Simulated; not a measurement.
# How long does MP2 take for C21H15CoO6?

C21H15CoO6 has 43 atoms, and is taken here as neutral and with spin multiplicity 5, which need not be its ground state. A run at the MP2/def2-SVP level (484 basis functions) needed 11 s, on one NVIDIA H100 GPU and 4 threads of an AMD EPYC 7R13 (Zen 3), building on an earlier run.

Neighbour distances: Co–O 2.00 Å, C–O 1.27 Å, C–C 1.39 to 1.49 Å, C–H 1.09 to 1.10 Å. Single points, run with an electronic-structure code. Settings: unrestricted; no search from other starts; started from an earlier run. Each one ran with one NVIDIA H100 GPU and 4 threads of an AMD EPYC 7R13 (Zen 3).

| Method | Basis | Energy (hartree) | Correlation energy (hartree) | Wall time | Notes |
| --- | --- | --- | --- | --- | --- |
| PBE-D4 | def2-TZVP (972 functions) | −2642.28973 | – | 9.6 s | density fitting |
| r²SCAN-D4 | def2-TZVP (972 functions) | −2643.29141 | – | 15 s | density fitting |
| CAM-B3LYP-D4 | def2-TZVP (972 functions) | −2643.43531 | – | 34 s | density fitting |
| PBE0-D4 | def2-TZVP (972 functions) | −2642.28919 | – | 21 s | density fitting |
| ωB97M-V | def2-TZVP (972 functions) | −2643.39573 | – | 31 s | density fitting |
| MP2 | def2-SVP (484 functions) | −2637.40689 | −3.95947 | 11 s | 32 frozen orbitals |

No ratio to PBE-D4/def2-TZVP is drawn for the higher levels, because of different settings or a start from an earlier run. ⟨S²⟩ of the unrestricted determinant reaches 8.15, against 6.00 for a pure spin state.

The MP2/def2-SVP run was launched with `dft run in.yaml --threads 4 --pin off --events-out ev --progress --plain --max-ram 46080MiB --backend cuda --devices 0, --max-vram 37GiB`.

Each time is the wall time of a single run on a host shared with other jobs, which makes it rough. Other jobs may have used the GPU too. The times of the program are those of a development build of December 2026. Results belong to these settings; their convergence is not shown here.
